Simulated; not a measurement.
# Timings for CGeLiS: PBE0, CCSD(T) and more

CGeLiS has 4 atoms, and is taken here as neutral and with spin multiplicity 2. A run at the CCSD(T)/def2-SVP level (73 basis functions) took 51 s, on 1 thread of an AMD EPYC (Zen 3). Every run below took under five minutes.

Neighbour distances include: Ge–C 1.80 Å, Li–Ge 2.91 Å, C–S 1.64 Å, Li–S 2.30 Å. Single points, computed with an electronic-structure code. Settings: unrestricted. Each one ran with 1 thread of an AMD EPYC (Zen 3).

| Method | Basis | Energy (hartree) | Correlation energy (hartree) | Dipole (D) | Wall time | Notes |
| --- | --- | --- | --- | --- | --- | --- |
| PBE0 | def2-TZVPD (154 functions) | −2520.36253 | – | 5.02 | 49 s | also forces |
| MP2 | def2-TZVPP (140 functions) | −2518.78704 | −0.57200 | – | 2.0 min | 15 frozen orbitals |
| CCSD(T) | def2-SVP (73 functions) | −2518.26331 | −0.50127 | – | 51 s | 15 frozen orbitals |

No ratio to PBE0/def2-TZVPD is drawn for MP2/def2-TZVPP or CCSD(T)/def2-SVP, since the runs differ in settings. ⟨S²⟩ of the unrestricted determinant reaches 1.15, against 0.75 for a pure spin state.

The CCSD(T)/def2-SVP run was launched with `dft run input.yaml --threads 1 --pin off --max-ram 2610MiB --events-out events.jsonl --progress --plain --runs-dir runs`.

Times are wall-clock times, each measured once on a host shared with other jobs, which makes it rough. The times of the program are those of a development build of December 2026. Unless noted, its times include a search for a lower state from other starts. The results hold for the settings shown, and need not be converged.
